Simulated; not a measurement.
# Timings for C2H6InO: LDA, CCSD(T) and more

C2H6InO (SMILES C[CH2][In][OH]) has 10 atoms, and is taken here as neutral and with spin multiplicity 2. A run at the CCSD(T)/def2-SVP level (98 basis functions) needed 13 s, on 4 threads of an Intel Xeon Platinum 8488C (Sapphire Rapids). Every run below took under a minute.

Neighbour distances include: In–O 2.02 Å, In–C 2.24 Å, C–C 1.51 Å, O–H 0.96 Å. Single points, computed with an electronic-structure code. Settings: unrestricted; core potential. Each one ran with 4 threads of an Intel Xeon Platinum 8488C (Sapphire Rapids).

| Method | Basis | Energy (hartree) | Correlation energy (hartree) | Dipole (D) | Wall time | Notes |
| --- | --- | --- | --- | --- | --- | --- |
| LDA | def2-TZVPP (227 functions) | −343.61785 | – | – | 1.4 s |  |
| BLYP-D4 | def2-TZVPP (227 functions) | −345.15684 | – | – | 2.5 s |  |
| B97M-V | def2-TZVPP (227 functions) | −345.21570 | – | – | 7.5 s |  |
| r²SCAN-D4 | def2-TZVPP (227 functions) | −345.22598 | – | 1.56 | 4.4 s | also forces |
| HSE06-D4 | def2-TZVPP (227 functions) | −345.05298 | – | – | 4.2 s |  |
| PBE0-D4 | def2-TZVPP (227 functions) | −345.06302 | – | – | 4.0 s |  |
| r²SCANh-D4 | def2-TZVPP (227 functions) | −345.20328 | – | – | 5.5 s |  |
| B2PLYP | def2-TZVPP (227 functions) | −344.89916 | – | – | 6.5 s | 7 frozen orbitals |
| MP2 | def2-TZVPP (227 functions) | −344.23039 | −0.87229 | – | 3.5 s | 7 frozen orbitals |
| RPA@PBE | def2-TZVPP (227 functions) | −344.66622 | −1.36720 | – | 7.5 s | 7 frozen orbitals |
| CCSD(T) | def2-SVP (98 functions) | −343.77723 | −0.61372 | – | 13 s | 7 frozen orbitals |

No ratio to LDA/def2-TZVPP is drawn for the higher levels, because of different settings or searches for a lower state.

The CCSD(T)/def2-SVP run was launched with `dft run in.yaml --threads 4 --pin off --events-out ev --progress --plain --max-ram 10444MiB`.

Times are wall-clock times, each measured once on a shared host, where other jobs can slow it. The program was a development build of December 2026, and later builds may differ in speed. Unless noted, its times include a search for a lower state from other starts. The results hold for the settings shown, and need not be converged.
